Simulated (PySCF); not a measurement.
# Timings for C8H8BN3O2: CAM-B3LYP and PBE0

C8H8BN3O2 (SMILES NC(=O)N1N=Cc2ccccc2B1O) has 22 atoms, and is taken here as neutral and with spin multiplicity 1. An NMR calculation at the PBE0/pcSseg-1 level (278 basis functions) took 87 s in PySCF, on 1 thread of an Intel Xeon Platinum 8488C (Sapphire Rapids). Every run below took under five minutes.

Neighbour distances include: C–O 1.22 Å, N–N 1.36 Å, C–N 1.29 to 1.41 Å, B–O 1.34 Å. NMR calculations, run with PySCF 2.14.0 (with in-house routines). Settings: pcSseg-1 (278 functions); density fitting. Hardware for each run: 1 thread of an Intel Xeon Platinum 8488C (Sapphire Rapids).

| Method | Mean C shielding (ppm) | Mean H shielding (ppm) | HOMO–LUMO gap (eV) | Wall time | Notes |
| --- | --- | --- | --- | --- | --- |
| CAM-B3LYP | 37.4 | 23.62 | 7.55 | 1.7 min |  |
| PBE0 | 43.5 | 23.53 | 5.33 | 87 s | also field gradients and fields on a grid |

No cost ratio is given, since the runs differ in settings.

Times are wall-clock times, each measured once on a host shared with other jobs, which makes it rough. The results hold for the settings shown, and need not be converged.
